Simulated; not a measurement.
CH5FN2S at 2 levels of theory: results, times and hardware

CH5FN2S (SMILES NC(N)(F)S) has 10 atoms, and is taken here as neutral and with spin multiplicity 3, which need not be its ground state. A run at the CAM-B3LYP-D3(BJ)/cc-pVTZ-DK level (224 basis functions) finished in 7.5 s, on 4 threads of an Intel Xeon 6975P-C (Granite Rapids). Every run below took under ten seconds.

Neighbour distances include: C–S 1.82 Å, C–F 1.43 Å, C–N 1.41 Å, S–H 1.34 Å. Single point with forces, computed with an electronic-structure code. Settings: cc-pVTZ-DK (224 functions); restricted open-shell. CAM-B3LYP-D3(BJ) took 7.5 s on 4 threads of an Intel Xeon 6975P-C (Granite Rapids). Result: energy −649.75300 hartree, dipole 1.69 D.

Another geometry was used too. Neighbour distances include: C–S 1.72 Å, C–F 1.56 Å, C–N 1.34 to 1.48 Å, S–H 1.42 Å. The geometry need not be a minimum. Single point, computed with an electronic-structure code. Settings: cc-pVDZ (99 functions); unrestricted; density fitting. ωB97 took 9.0 s on 4 threads of an Intel Xeon 6975P-C (Granite Rapids). Result: energy −648.18926 hartree.

The CAM-B3LYP-D3(BJ)/cc-pVTZ-DK run was launched with:
    dft run in.yaml --threads 4 --pin off --events-out ev --progress --plain --max-ram 10444MiB

Each time is the wall time of a single run on a host shared with other jobs, which makes it rough. The times of the program are those of a development build of December 2026. Unless noted, its times include a search for a lower state from other starts. Results belong to these settings; their convergence is not shown here.
